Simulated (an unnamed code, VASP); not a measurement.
# What r²SCAN cost for Pt2CdAs2

The system is a crystal of composition Pt2CdAs2. A relaxation of cell and atoms at the r²SCAN+rVV10 level (5 atoms, 8×8×8 k mesh) needed 73 s in the unnamed code, on 2 threads of an Arm Neoverse V2.

Starting cell: 5 atoms, space group I4/mmm, edges of 6.542 Å, angles of 144.8°, 144.8° and 50.7°, 18.56 Å³ per atom. Relaxation of cell and atoms, computed with the unnamed code. Settings: plane waves to 500 eV with PAW; an 8×8×8 k mesh; no spin polarisation. r²SCAN+rVV10 took 73 s on 2 threads of an Arm Neoverse V2. Result: relaxed volume 18.70 Å³/atom, no gap.

The cell is the same as at the start above. Single point with forces and stress, computed with VASP 6.6.1. Settings: plane waves to 500 eV with PAW (As, Cd, Pt); an 8×8×8 k mesh; no spin polarisation; PBEsol. Result: no gap, pressure 0.2 GPa, largest force 0.014 eV/Å.

The r²SCAN+rVV10 run was launched with `dft run input.yaml --threads 2 --pin off --max-ram 2211MiB --backend cpu --events-out ev --progress --plain --runs-dir out`.

Each time is the wall time of a single run on a host shared with other jobs, which makes it rough. The times of the unnamed code are those of a development build of December 2026. Results belong to these settings; their convergence is not shown here.
